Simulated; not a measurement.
# How long does r²SCAN take for LiSiNHCl?

LiSiNHCl (SMILES [Li][N]=[SiH]Cl) has 5 atoms, and is taken here as neutral and with spin multiplicity 1. A run at the r²SCAN-D4/def2-SVP level (64 basis functions) needed 2.0 s, on 1 thread of an Arm Neoverse V1.

Neighbour distances: Si–Cl 2.07 Å, Si–N 1.59 Å, Li–N 1.72 Å, Si–H 1.45 Å. Single points, computed with an electronic-structure code. Each one ran with 1 thread of an Arm Neoverse V1.
- r²SCAN-D4 (def2-SVP, 64 functions; no search from other starts): 2.0 s; energy −812.23064 hartree
- HF (STO-3G, 29 functions): 0.22 s; energy −801.83695 hartree

No cost ratio is given, since the runs differ in settings.

The r²SCAN-D4/def2-SVP run was launched with `dft run input.yaml --threads 1 --pin off --max-ram 2610MiB --events-out events.jsonl --progress --plain --runs-dir runs`.

Times are wall-clock times, each measured once on a shared host, where other jobs can slow it. The program was a development build of December 2026, and later builds may differ in speed. Unless noted, its times include a search for a lower state from other starts. Results belong to these settings; their convergence is not shown here.
